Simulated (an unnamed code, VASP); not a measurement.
# Ti4C3: results and run times by method

The system is a crystal of composition Ti4C3. A run at the r²SCAN level (7 atoms, 10×10×10 k mesh) needed 17 s in the unnamed code, on 1 thread of an AMD EPYC 9R45 (Zen 5).

Starting cell: 7 atoms, space group I4/mmm, edges of 5.710 Å, angles of 132.1°, 132.1° and 70°, 14.33 Å³ per atom. Relaxation of cell and atoms, run with VASP 6.6.1. Settings: plane waves to 600 eV with PAW (C, Ti_sv); a 5×5×5 k mesh; no spin polarisation; PBE. Result: relaxed volume 13.14 Å³/atom, no gap.

Another cell: 7 atoms, space group I4/mmm, edges of 5.311 Å, angles of 132.1°, 132.1° and 70.1°, 11.55 Å³ per atom. Single point with forces and stress, run with the unnamed code. Settings: plane waves to 500 eV with PAW; a 10×10×10 k mesh; no spin polarisation. r²SCAN took 17 s on 1 thread of an AMD EPYC 9R45 (Zen 5). Result: no gap, pressure −1.2 GPa, largest force 0.080 eV/Å.

The r²SCAN run was launched with `dft run input.yaml --threads 1 --pin off --max-ram 2560MiB --backend cpu --events-out ev --progress --plain --runs-dir out`.

Times are wall-clock times, each measured once on a host shared with other jobs, which makes it rough. The unnamed code was a development build of December 2026, and later builds may differ in speed. Results belong to these settings; their convergence is not shown here.
